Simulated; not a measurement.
# Timings for K8Ta7CuO24: PBEsol and HSE06

The system is a supercell of composition K8Ta7CuO24. A run at the HSE06 level (40 atoms, 1×1×1 shifted k mesh) finished in 65 s, on one NVIDIA GB300 GPU and 8 threads of an Arm Neoverse V2.

Cell: 40 atoms, edges of 7.971 Å, angles of 90°, 12.66 Å³ per atom. Single point with forces, populations and analysis of states, run with an electronic-structure code. Settings: plane waves to 420 eV with PAW; a 1×1×1 shifted k mesh; spin-polarised; symmetry off. HSE06 took 65 s on one NVIDIA GB300 GPU and 8 threads of an Arm Neoverse V2. Result: gap 0.67 eV, largest force 0.291 eV/Å, net moment 4.00 μB.

At one k point in this cell, the results of HSE06 may be off.

Starting cell: 40 atoms, edges of 7.971 Å, angles of 90°, 12.66 Å³ per atom. Its atoms' positions may differ from those above. Relaxation of the atoms, run with an electronic-structure code. Further output: populations. Settings: plane waves to 420 eV with PAW; a 1×1×1 shifted k mesh; no spin polarisation; symmetry off. PBEsol took 51 s on one NVIDIA H100 GPU and 2 threads of an AMD EPYC 7R13 (Zen 3). Result: gap 0.03 eV.

The HSE06 run was launched with `dft run in.yaml --threads 8 --pin off --max-ram 118750MiB --runs-dir r --events-out ev --progress --plain --backend cuda --devices 0,`.

Each time is the wall time of a single run on a host shared with other jobs, which makes it rough. Other jobs may have used the GPU too. The times of the program are those of a development build of December 2026. With spin, its times can include a search for a lower state. Gaps lie between the cell's highest filled and lowest empty level on the k mesh. The 1×1×1 mesh is coarse, and a denser one would cost more. The results hold for the settings shown, and need not be converged.
